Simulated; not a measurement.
# Ga48BN48 at 2 levels of theory: results, times and hardware

The system is a supercell of composition Ga48BN48. A run at the HSE06 level (97 atoms, 1×1×1 shifted k mesh) finished in 2.7 min, on one NVIDIA H100 GPU and 4 threads of an AMD EPYC 7R13 (Zen 3). Every run below took under five minutes.

Cell: 97 atoms, edges of 9.548, 11.025 and 10.371 Å, angles of 90°, 11.26 Å³ per atom. Single points with forces, populations and analysis of states, computed with an electronic-structure code. Settings: a 1×1×1 shifted k mesh; spin-polarised; symmetry off. Each run used one NVIDIA H100 GPU and 4 threads of an AMD EPYC 7R13 (Zen 3).

| Method | Basis | Gap (eV) | Largest force (eV/Å) | Net moment (μB) | Wall time | Notes |
| --- | --- | --- | --- | --- | --- | --- |
| r²SCAN | PAW, 500 eV | 0.05 | 0.261 | 0.83 | 18 s |  |
| HSE06 | PAW, 420 eV | 0.27 | 0.163 | 1.00 | 2.7 min | also fields on a grid |

No cost ratio is given, since the runs differ in settings. At one k point in this cell, the results of HSE06 may be off.

The HSE06 run was launched with `dft run in.yaml --threads 4 --pin off --max-ram 61750MiB --runs-dir r --events-out ev --progress --plain --backend cuda --devices 0, --max-vram 37GiB`.

Each time is the wall time of a single run on a shared host, where other jobs can slow it. Other jobs may have used the GPU too. The times of the program are those of a development build of December 2026. With spin, its times can include a search for a lower state. Gaps lie between the cell's highest filled and lowest empty level on the k mesh. The results hold for the settings shown, and need not be converged.
